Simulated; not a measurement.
# CH6AlB at 11 levels of theory: results, times and hardware

CH6AlB (SMILES C[BH][AlH2]) has 9 atoms, and is taken here as neutral and with spin multiplicity 1. A run at the CCSD(T)/def2-TZVPP level (188 basis functions) took 9.5 s, on 2 threads of an AMD EPYC 9R45 (Zen 5). Every run below took under ten seconds.

Neighbour distances include: Al–B 2.13 Å, B–C 1.56 Å, Al–H 1.60 Å, C–H 1.09 to 1.11 Å. Single points, computed with an electronic-structure code. Hardware for each run: 2 threads of an AMD EPYC 9R45 (Zen 5).

| Method | Basis | Energy (hartree) | Correlation energy (hartree) | HOMO–LUMO gap (eV) | Dipole (D) | Wall time | Notes |
| --- | --- | --- | --- | --- | --- | --- | --- |
| LDA | def2-TZVPP (188 functions) | −307.20071 | – | 3.00 | – | 0.55 s |  |
| BLYP-D4 | def2-TZVPP (188 functions) | −308.93706 | – | 3.27 | – | 0.85 s |  |
| B97M-V | def2-TZVPP (188 functions) | −308.92882 | – | 3.65 | – | 2.8 s |  |
| r²SCAN-D4 | def2-TZVPP (188 functions) | −308.89230 | – | 3.73 | 1.29 | 1.6 s | also forces |
| HSE06-D4 | def2-TZVPP (188 functions) | −308.75298 | – | 4.52 | – | 1.1 s |  |
| PBE0-D4 | def2-TZVPP (188 functions) | −308.76451 | – | 5.30 | – | 1.0 s |  |
| ωB97X-V | def2-TZVPP (188 functions) | −308.91213 | – | 9.77 | – | 2.8 s |  |
| B2PLYP | def2-TZVPP (188 functions) | −308.77938 | – | – | – | 1.7 s | 7 frozen orbitals |
| MP2 | def2-QZVPP (364 functions) | −308.33932 | −0.38246 | – | – | 6.0 s | 7 frozen orbitals |
| RPA@PBE | def2-TZVPP (188 functions) | −308.60340 | −0.69032 | – | – | 1.7 s | 7 frozen orbitals |
| CCSD(T) | def2-TZVPP (188 functions) | −308.36625 | −0.41973 | – | – | 9.5 s | 7 frozen orbitals |

On like hardware and at like settings, B2PLYP/def2-TZVPP took about 0.61 times as long as B97M-V/def2-TZVPP, RPA@PBE/def2-TZVPP about 0.61 times and CCSD(T)/def2-TZVPP about 3.4 times. A ratio under one can come from fewer iterations or a quieter host. No ratio to B97M-V/def2-TZVPP is drawn for MP2/def2-QZVPP, since the runs differ in settings.

The CCSD(T)/def2-TZVPP run was launched with `dft run in.yaml --threads 2 --pin off --events-out ev --progress --plain --max-ram 4352MiB`.

Times are wall-clock times, each measured once on a shared host, where other jobs can slow it. The times of the program are those of a development build of December 2026. Unless noted, its times include a search for a lower state from other starts. The results hold for the settings shown, and need not be converged.
